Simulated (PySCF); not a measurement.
# Timings for NdN8H24: r²SCAN, CAM-B3LYP and more

NdN8H24 has 33 atoms, and is taken here with a charge of +3 and with spin multiplicity 1. A run at the CAM-B3LYP level (265 basis functions) finished in 51 s in PySCF, on 8 threads of an AMD EPYC 7R43 (Zen 3), building on an earlier run. Every run below took under a minute.

Neighbour distances: Nd–N 2.69 Å, N–H 1.03 to 1.04 Å. Single points with forces, run with PySCF 2.14.0. Settings: Nd lcecp-1-SVP with ECP49, N def2-SVP, H def2-SVP (265 functions); density fitting; 3 f electrons in the core, outside the multiplicity; started from an earlier run. Each run used 8 threads of an AMD EPYC 7R43 (Zen 3).

| Method | Energy (hartree) | HOMO–LUMO gap (eV) | Wall time |
| --- | --- | --- | --- |
| M06-L | −485.38525 | 6.98 | 54 s |
| r²SCAN | −485.16542 | 6.88 | 51 s |
| CAM-B3LYP | −485.15729 | 11.34 | 51 s |
| ωB97X | −485.31681 | 13.41 | 50 s |

No ratio to M06-L is drawn for CAM-B3LYP or ωB97X, because of a start from an earlier run.

The CAM-B3LYP run was launched with `OMP_NUM_THREADS=8 python run.py`.

Each time is the wall time of a single run on a host shared with other jobs, which makes it rough. The results hold for the settings shown, and need not be converged.
